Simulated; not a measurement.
# The cost of calculations on SnNH2O

SnNH2O (SMILES [NH2][Sn-]=[O]) has 5 atoms, and is taken here with a charge of −1 and with spin multiplicity 1. A run at the CCSD(T)/def2-SVPD level (91 basis functions) needed 13 s, on 1 thread of an Arm Neoverse V1. Every run below took under a minute.

Neighbour distances: Sn–O 1.95 Å, Sn–N 2.19 Å, N–H 1.03 Å. Single points, run with an electronic-structure code. Settings: core potential. Each run used 1 thread of an Arm Neoverse V1.

| Method | Basis | Energy (hartree) | Correlation energy (hartree) | HOMO–LUMO gap (eV) | Wall time | Notes |
| --- | --- | --- | --- | --- | --- | --- |
| PBE0 | def2-TZVPD (151 functions) | −345.44114 | – | 4.07 | 4.8 s | also forces |
| MP2 | def2-TZVPPD (167 functions) | −344.70028 | −0.81972 | – | 5.1 s | 6 frozen orbitals |
| CCSD(T) | def2-SVPD (91 functions) | −344.28235 | −0.56354 | – | 13 s | 6 frozen orbitals |

No ratio to PBE0/def2-TZVPD is drawn for MP2/def2-TZVPPD or CCSD(T)/def2-SVPD, since the runs differ in settings.

Another geometry was used too. Neighbour distances: Sn–O 1.87 Å, Sn–N 2.29 Å, N–H 1.01 to 1.02 Å. Single point, run with an electronic-structure code. Settings: def2-SVPD (91 functions); no search from other starts; core potential. r²SCAN-D4 took 2.1 s on 1 thread of an Arm Neoverse V1. Result: energy −345.43595 hartree.

The CCSD(T)/def2-SVPD run was launched with `dft run input.yaml --threads 1 --pin off --max-ram 2610MiB --events-out events.jsonl --progress --plain --runs-dir runs`.

Each time is the wall time of a single run on a shared host, where other jobs can slow it. The program was a development build of December 2026, and later builds may differ in speed. Unless noted, its times include a search for a lower state from other starts. The results hold for the settings shown, and need not be converged.
